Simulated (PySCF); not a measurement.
# How long does PBE0 take for C2H6Cl2Ge?

C2H6Cl2Ge (SMILES [CH3][GeH2][CH](Cl)Cl) has 11 atoms, and is taken here as neutral and with spin multiplicity 1. An NMR calculation at the PBE0/pcSseg-1 level (153 basis functions) needed 22 s in PySCF, on 1 thread of an Arm Neoverse V1.

Neighbour distances: Ge–C 1.96 to 2.00 Å, C–Cl 1.77 Å, Ge–H 1.50 Å, C–H 1.09 Å. NMR calculations with field gradients, run with PySCF 2.14.0 (with in-house routines). Settings: pcSseg-1 (153 functions); density fitting. Each run used 1 thread of an Arm Neoverse V1.

| Method | Mean C shielding (ppm) | Mean H shielding (ppm) | HOMO–LUMO gap (eV) | Wall time | Notes |
| --- | --- | --- | --- | --- | --- |
| PBE0 | 156.2 | 28.98 | 7.90 | 22 s | also fields on a grid |
| WP04 | 137.2 | 29.41 | 6.92 | 25 s |  |

No ratio is drawn from the two times, since the runs differ in settings.

Times are wall-clock times, each measured once on a shared host, where other jobs can slow it. The results hold for the settings shown, and need not be converged.
